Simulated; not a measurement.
# C40H26N8: results and run times by method

C40H26N8 has 74 atoms, and is taken here with a charge of −1 and with spin multiplicity 2. A run at the PBE0-D4/def2-SVP level (802 basis functions) needed 21 s, on one NVIDIA H100 GPU and 4 threads of an AMD EPYC 7R13 (Zen 3). Every run below took under a minute.

Neighbour distances: C–N 1.33 to 1.35 Å, C–C 1.39 to 1.48 Å, C–H 1.10 to 1.11 Å. Single points, computed with an electronic-structure code. Settings: def2-SVP (802 functions); unrestricted; no search from other starts; density fitting. Each one ran with one NVIDIA H100 GPU and 4 threads of an AMD EPYC 7R13 (Zen 3).

| Method | Energy (hartree) | Wall time | Notes |
| --- | --- | --- | --- |
| PBE-D4 | −1974.33485 | 11 s | started from an earlier run |
| PBE0-D4 | −1974.42262 | 21 s |  |

No cost ratio is given, since the runs differ in settings.

The PBE0-D4 run was launched with `dft run in.yaml --threads 4 --pin off --events-out ev --progress --plain --max-ram 66560MiB --backend cuda --devices 0, --max-vram 37GiB`.

Times are wall-clock times, each measured once on a shared host, where other jobs can slow it. Other jobs may have used the GPU too. The times of the program are those of a development build of December 2026. Results belong to these settings; their convergence is not shown here.
